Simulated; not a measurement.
# What PBE and HSE06 cost for MgGa63HO96

The system is a supercell of composition MgGa63HO96. A run at the HSE06 level (161 atoms, 1×1×1 k mesh) took 87 s, on one NVIDIA H100 GPU and 4 threads of an AMD EPYC 7R13 (Zen 3), building on an earlier run. Every run below took under five minutes.

Cell: 161 atoms, edges of 12.456, 12.333 and 11.754 Å, angles of 90°, 103.7° and 90°, 10.90 Å³ per atom. Single points with forces, computed with an electronic-structure code. Settings: no spin polarisation. Each run used one NVIDIA H100 GPU and 4 threads of an AMD EPYC 7R13 (Zen 3).

| Method | Basis | k mesh | Gap (eV) | Largest force (eV/Å) | Wall time | Notes |
| --- | --- | --- | --- | --- | --- | --- |
| PBE | PAW (an earlier set), 420 eV | 2×2×2 shifted | 2.64 | 0.040 | 36 s | started from an earlier run; also populations and analysis of states |
| r²SCAN | PAW (an earlier set), 500 eV | 1×1×1 | 2.66 | 0.304 | 8.5 s |  |
| HSE06 | PAW (an earlier set), 420 eV | 1×1×1 | 3.81 | 0.523 | 87 s | started from an earlier run; also populations and analysis of states |

No ratio to PBE is drawn for r²SCAN or HSE06, since the runs differ in settings.

Each time is the wall time of a single run on a shared host, where other jobs can slow it. Other jobs may have used the GPU too. The times of the program are those of a development build of December 2026. Gaps lie between the cell's highest filled and lowest empty level on the k mesh. Results belong to these settings; their convergence is not shown here.
